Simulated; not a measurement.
# K2MgCl4 at 2 levels of theory: results, times and hardware

The system is a crystal of composition K2MgCl4. A relaxation of cell and atoms at the r²SCAN+rVV10 level (7 atoms, 4×4×6 k mesh) needed 87 s, on 4 threads of an Arm Neoverse V2. Every run below took under five minutes.

Starting cell: 7 atoms, space group P-42m, edges of 7.710, 7.710 and 4.416 Å, angles of 90°, 37.49 Å³ per atom. Relaxation of cell and atoms, run with an electronic-structure code. Further output: fields on a grid. Settings: plane waves to 500 eV with PAW; a 4×4×6 k mesh; no spin polarisation. r²SCAN+rVV10 took 87 s on 4 threads of an Arm Neoverse V2. Result: relaxed volume 35.09 Å³/atom, gap 5.14 eV.

Starting cell: 7 atoms, space group P1, edges of 7.454, 7.421 and 4.750 Å, angles of 90°, 90.4° and 90°, 37.53 Å³ per atom. Relaxation of cell and atoms, run with an electronic-structure code. Settings: plane waves to 420 eV with PAW; a 2×2×4 k mesh; no spin polarisation. PBEsol took 15 s on 4 threads of an Arm Neoverse V2. Result: relaxed volume 34.66 Å³/atom, gap 5.01 eV.

The r²SCAN+rVV10 run was launched with `dft run input.yaml --threads 4 --pin off --max-ram 4608MiB --backend cpu --events-out ev --progress --plain --runs-dir out`.

Times are wall-clock times, each measured once on a shared host, where other jobs can slow it. The times of the program are those of a development build of December 2026. Gaps are read on the k mesh, which can miss the band edges. The results hold for the settings shown, and need not be converged.
